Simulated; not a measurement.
# Ge18NH28 at 3 levels of theory: results, times and hardware

Ge18NH28 has 47 atoms, and is taken here with a charge of +1 and with spin multiplicity 1. A run at the PBE0-D4/def2-TZVP level (1063 basis functions) finished in 22 s, on one NVIDIA H100 GPU and 11 threads of an AMD EPYC 7R13 (Zen 3). Every run below took under a minute.

Neighbour distances: Ge–Ge 2.42 to 2.44 Å, Ge–N 1.87 Å, Ge–H 1.54 to 1.56 Å, N–H 1.02 Å. Single points, run with an electronic-structure code. Settings: def2-TZVP (1063 functions); no search from other starts; density fitting. Hardware for each run: one NVIDIA H100 GPU and 11 threads of an AMD EPYC 7R13 (Zen 3).
- BLYP-D4 (started from an earlier run): 19 s; energy −37458.82419 hartree, HOMO–LUMO gap 0.31 eV
- PBE-D4 (started from an earlier run): 16 s; energy −37452.08942 hartree, HOMO–LUMO gap 0.33 eV
- PBE0-D4: 22 s; energy −37453.08603 hartree, HOMO–LUMO gap 1.48 eV

No ratio to PBE-D4 is drawn for PBE0-D4, since the runs differ in settings.

The PBE0-D4 run was launched with `dft run in.yaml --threads 11 --pin off --events-out ev --progress --plain --max-ram 174080MiB --backend cuda --devices 0, --max-vram 75GiB`.

Each time is the wall time of a single run on a host shared with other jobs, which makes it rough. The times of the program are those of a development build of December 2026. The results hold for the settings shown, and need not be converged.
